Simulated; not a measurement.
# Timings for C4H8OSi2: r²SCAN, CCSD(T) and more

C4H8OSi2 (SMILES O[SiH]1C=CC([SiH3])=C1) has 15 atoms, and is taken here as neutral and with spin multiplicity 1. A run at the CCSD(T)/def2-SVP level (146 basis functions) finished in 58 s, on 2 threads of an Arm Neoverse V1. Every run below took under a minute.

Neighbour distances include: Si–O 1.67 Å, Si–C 1.88 to 1.89 Å, C–C 1.35 to 1.50 Å, Si–H 1.49 Å. Single points, run with an electronic-structure code. Each one ran with 2 threads of an Arm Neoverse V1.

| Method | Basis | Energy (hartree) | Correlation energy (hartree) | Wall time | Notes |
| --- | --- | --- | --- | --- | --- |
| MP2 | def2-TZVPP (351 functions) | −810.09678 | −1.10983 | 23 s | 15 frozen orbitals |
| CCSD(T) | def2-SVP (146 functions) | −809.50747 | −0.99761 | 58 s | 15 frozen orbitals |

No cost ratio is given, since the runs differ in settings.

Another geometry was used too. Neighbour distances include: Si–O 1.63 Å, Si–C 1.88 to 1.89 Å, C–C 1.34 to 1.47 Å, Si–H 1.45 to 1.47 Å. Single point, computed with an electronic-structure code. Settings: def2-SVP (146 functions); no search from other starts. r²SCAN-D4 took 4.5 s on 2 threads of an Arm Neoverse V1. Result: energy −810.90470 hartree, HOMO–LUMO gap 3.26 eV.

The CCSD(T)/def2-SVP run was launched with `dft run input.yaml --threads 2 --pin off --max-ram 5220MiB --events-out events.jsonl --progress --plain --runs-dir runs`.

Times are wall-clock times, each measured once on a host shared with other jobs, which makes it rough. The times of the program are those of a development build of December 2026. Unless noted, its times include a search for a lower state from other starts. Results belong to these settings; their convergence is not shown here.
